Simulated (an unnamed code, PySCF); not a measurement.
What PBE and CCSD(T) cost for C3H11InS

C3H11InS (SMILES [CH3][In-]([CH3])([CH3])[SH2+]) has 16 atoms, and is taken here as neutral and with spin multiplicity 1. A run at the CCSD(T)/def2-SVP level (141 basis functions) needed 25 s in the unnamed code, on 4 threads of an Arm Neoverse V2.

Neighbour distances: In–S 2.94 Å, In–C 2.17 Å, S–H 1.34 Å, C–H 1.09 Å. Single points, computed with the unnamed code. Settings: core potential. Hardware for each run: 4 threads of an Arm Neoverse V2.

Method     Basis                       Energy (hartree)  Correlation energy (hartree)  HOMO–LUMO gap (eV)  Dipole (D)  Wall time  Notes
LDA        def2-TZVPP (339 functions)  −706.43855        –                             4.39                –           2.1 s
BLYP-D4    def2-TZVPP (339 functions)  −709.20505        –                             4.23                –           4.2 s
B97M-V     def2-TZVPP (339 functions)  −709.21691        –                             4.73                –           16 s
r²SCAN-D4  def2-TZVPP (339 functions)  −709.28205        –                             4.80                2.23        8.5 s      also forces
HSE06-D4   def2-TZVPP (339 functions)  −709.01182        –                             5.68                –           6.5 s
PBE0-D4    def2-TZVPP (339 functions)  −709.02971        –                             6.47                –           6.5 s
ωB97X-V    def2-TZVPP (339 functions)  −709.20110        –                             10.73               –           14 s
B2PLYP     def2-TZVPP (339 functions)  −708.84957        –                             –                   –           12 s       12 frozen orbitals
MP2        def2-TZVPP (339 functions)  −707.83308        −1.04551                      –                   –           7.5 s      12 frozen orbitals
RPA@PBE    def2-TZVPP (339 functions)  −708.44046        −1.71485                      –                   –           12 s       12 frozen orbitals
CCSD(T)    def2-SVP (141 functions)    −707.29686        −0.78843                      –                   –           25 s       12 frozen orbitals

At the same numerical settings on the same kind of machine, B2PLYP/def2-TZVPP took about 5.7 times as long as LDA/def2-TZVPP, MP2/def2-TZVPP about 3.6 times and RPA@PBE/def2-TZVPP about 5.7 times. No ratio to LDA/def2-TZVPP is drawn for r²SCAN-D4/def2-TZVPP or CCSD(T)/def2-SVP, since the runs differ in settings.

Another geometry was used too. Neighbour distances: In–S 2.93 Å, In–C 2.17 Å, S–H 1.34 Å, C–H 1.09 Å. Single points, computed with PySCF 2.14.0. Settings: density fitting; core potential. Each one ran with 8 threads of an Intel Xeon Platinum 8259CL (Cascade Lake).

Method     Basis                       Energy (hartree)  Correlation energy (hartree)  HOMO–LUMO gap (eV)  Dipole (D)  Notes
PBE-D4     def2-TZVPP (339 functions)  −708.97122        –                             4.30                2.27
r²SCAN-D4  def2-TZVPP (339 functions)  −709.28231        –                             4.80                2.30
B3LYP-D4   def2-TZVPP (339 functions)  −709.43327        –                             5.95                2.26
PBE-QIDH   def2-TZVPP (339 functions)  −708.71887        –                             –                   –           12 frozen orbitals
MP2        def2-TZVPP (339 functions)  −707.83297        −1.04529                      –                   –           12 frozen orbitals
CCSD(T)    def2-SVP (141 functions)    −707.29721        −0.78873                      –                   –           12 frozen orbitals

Another geometry was used too. Neighbour distances: In–S 2.94 Å, In–C 2.18 to 2.19 Å, S–H 1.35 Å, C–H 1.10 Å. Single points, computed with the unnamed code. Settings: no search from other starts; core potential; started from an earlier run.

Method   Basis                      Energy (hartree)  Correlation energy (hartree)  HOMO–LUMO gap (eV)  Dipole (D)  Wall time  Hardware                                            Notes
PBE-D4   def2-TZVP (246 functions)  −708.96695        –                             4.26                2.23        4.8 s      2 threads, AMD EPYC 7R13 (Zen 3)                    also forces
CCSD(T)  def2-SVP (141 functions)   −707.29817        −0.78971                      –                   –           4.9 s      1 × NVIDIA H100 + 2 threads, AMD EPYC 7R13 (Zen 3)  12 frozen orbitals

No cost ratio is given, since the runs differ in hardware and settings.

The CCSD(T)/def2-SVP (unnamed code, CPU) run was launched with:
    dft run in.yaml --threads 4 --pin off --events-out ev --progress --plain --max-ram 11315MiB

Each time is the wall time of a single run on a shared host, where other jobs can slow it. Other jobs may have used the GPU too. The times of the unnamed code are those of a development build of December 2026. Unless noted, its times include a search for a lower state from other starts. The results hold for the settings shown, and need not be converged.
